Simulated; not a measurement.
The cost of calculations on Ru2H2

Ru2H2 has 4 atoms, and is taken here with a charge of −1 and with spin multiplicity 2. A run at the RPA@PBE/def2-TZVPD level (98 basis functions) finished in 18 s, on 4 threads of an AMD EPYC, building on an earlier run. Every run below took under five minutes.

Neighbour distances: Ru–Ru 2.42 Å, Ru–H 1.68 to 1.93 Å. Single points, run with an electronic-structure code. Settings: unrestricted. Each one ran with 4 threads of an AMD EPYC.

Method      Basis                      Energy (hartree)  Correlation energy (hartree)  Wall time  Notes
PBE-D4      def2-TZVPD (98 functions)  −190.98768        –                             25 s       no search from other starts; core potential; started from an earlier run; also forces
revPBE-D4   def2-TZVPD (98 functions)  −191.07681        –                             22 s       no search from other starts; core potential; started from an earlier run
B97M-V      def2-TZVPD (98 functions)  −190.91707        –                             56 s       no search from other starts; core potential; started from an earlier run
r²SCAN-D4   def2-TZVPD (98 functions)  −191.00324        –                             34 s       no search from other starts; core potential; started from an earlier run
HF          STO-3G (56 functions)      −8796.34764       –                             26 s       no search from other starts
BHLYP-D4    def2-TZVPD (98 functions)  −190.67572        –                             30 s       no search from other starts; core potential; started from an earlier run
PBE0-D4     def2-TZVPD (98 functions)  −190.89033        –                             2.4 min    core potential; started from an earlier run
r²SCANh-D4  def2-TZVPD (98 functions)  −190.95701        –                             40 s       no search from other starts; core potential; started from an earlier run
PBE-QIDH    def2-TZVPD (98 functions)  −190.63807        –                             38 s       no frozen orbitals; no search from other starts; core potential; started from an earlier run
MP2         def2-TZVPD (98 functions)  −190.19544        −0.82761                      28 s       no frozen orbitals; no search from other starts; core potential; started from an earlier run
RPA@PBE     def2-TZVPD (98 functions)  −190.56002        −1.43157                      18 s       no frozen orbitals; no search from other starts; core potential; started from an earlier run

No ratio to PBE-D4/def2-TZVPD is drawn for the higher levels, since the runs differ in settings. The highest filled level lies above zero in at least one run, where the extra charge is then held only by the finite basis. ⟨S²⟩ of the unrestricted determinant reaches 4.72, against 0.75 for a pure spin state.

The RPA@PBE/def2-TZVPD run was launched with:
    dft run in.yaml --threads 4 --pin off --events-out ev --progress --plain --max-ram 3916MiB

Each time is the wall time of a single run on a host shared with other jobs, which makes it rough. The times of the program are those of a development build of December 2026. Unless noted, its times include a search for a lower state from other starts. The results hold for the settings shown, and need not be converged.
